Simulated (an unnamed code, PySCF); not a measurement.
# Si2NH7O: results and run times by method

Si2NH7O has 11 atoms, and is taken here as neutral and with spin multiplicity 1. A run at the CCSD(T)/def2-TZVPP level (244 basis functions) finished in 52 s in the unnamed code, on 8 threads of an Arm Neoverse V1.

Neighbour distances: Si–O 1.63 to 1.64 Å, Si–N 1.70 Å, Si–H 1.48 to 1.49 Å, N–H 1.01 Å. The geometry need not be a minimum. Single points, computed with the unnamed code. Each run used 8 threads of an Arm Neoverse V1.

| Method | Basis | Energy (hartree) | Correlation energy (hartree) | HOMO–LUMO gap (eV) | Wall time | Notes |
| --- | --- | --- | --- | --- | --- | --- |
| BLYP-D4 | def2-TZVPP (244 functions) | −713.33380 | – | – | 1.1 s |  |
| PBE-D4 | def2-TZVPP (244 functions) | −712.90532 | – | – | 1.1 s |  |
| B97M-V | def2-TZVPP (244 functions) | −713.18381 | – | – | 4.3 s |  |
| r²SCAN-D4 | def2-TZVPP (244 functions) | −713.24331 | – | – | 2.3 s |  |
| B3LYP-D4 | def2-TZVPP (244 functions) | −713.42933 | – | – | 1.4 s |  |
| PBE0-D4 | def2-TZVPP (244 functions) | −712.97377 | – | 8.08 | 1.5 s |  |
| ωB97M-V | def2-TZVPP (244 functions) | −713.26730 | – | – | 4.3 s |  |
| B2PLYP | def2-TZVPP (244 functions) | −713.03178 | – | – | 2.7 s | 12 frozen orbitals |
| MP2 | def2-QZVPP (464 functions) | −712.24853 | −0.75484 | – | 10 s | 12 frozen orbitals |
| RPA@PBE | def2-TZVPP (244 functions) | −712.60688 | −1.19645 | – | 2.8 s | 12 frozen orbitals |
| CCSD(T) | def2-TZVPP (244 functions) | −712.23819 | −0.77059 | – | 52 s | 12 frozen orbitals |

On like hardware and at like settings, B2PLYP/def2-TZVPP took about 2.4 times as long as PBE-D4/def2-TZVPP, RPA@PBE/def2-TZVPP about 2.6 times and CCSD(T)/def2-TZVPP about 47 times. No ratio to PBE-D4/def2-TZVPP is drawn for MP2/def2-QZVPP, since the runs differ in settings.

Neighbour distances: Si–O 1.63 to 1.64 Å, Si–N 1.70 Å, Si–H 1.48 to 1.49 Å, N–H 1.01 Å. Single points, computed with PySCF 2.14.0. Each run used 1 thread of an Intel Xeon at 2.5 GHz (Skylake/Cascade Lake).

| Method | Basis | Energy (hartree) | Correlation energy (hartree) | HOMO–LUMO gap (eV) | Dipole (D) | Notes |
| --- | --- | --- | --- | --- | --- | --- |
| BP86 | def2-SVP (99 functions) | −713.02889 | – | 6.18 | 1.38 | also forces |
| HF | def2-SVP (99 functions) | −711.08266 | – | 15.73 | 1.05 | also forces |
| PBE0 | def2-SVP (99 functions) | −712.58638 | – | 8.56 | 1.25 | also forces |
| MP2 | 6-31G* (78 functions) | −711.81668 | −0.49341 | – | – | 12 frozen orbitals; also forces |
| CCSD(T) | 6-311G** (130 functions) | −712.06716 | −0.64564 | – | – | 12 frozen orbitals |

Neighbour distances at the start: Si–O 1.68 Å, Si–N 1.82 Å, Si–H 1.46 Å, N–H 1.06 Å. Geometry optimisations, computed with the unnamed code.

| Method | Basis | Energy (hartree) | Dipole (D) | Wall time | Hardware |
| --- | --- | --- | --- | --- | --- |
| r²SCAN-D4 | 6-31G (58 functions) | −712.97636 | 1.58 | 2.0 min | 1 thread, Arm Neoverse V1 |
| B3LYP-D4 | def2-SVP (99 functions) | −713.04129 | 1.73 | 23 s | 2 threads, Arm Neoverse V2 |

No ratio is drawn from the two times, since the runs differ in hardware and settings.

The CCSD(T)/def2-TZVPP run was launched with `dft run in.yaml --threads 8 --pin off --events-out ev --progress --plain --max-ram 19148MiB`.

Each time is the wall time of a single run on a shared host, where other jobs can slow it. The times of the unnamed code are those of a development build of December 2026. Unless noted, its times include a search for a lower state from other starts. Results belong to these settings; their convergence is not shown here.
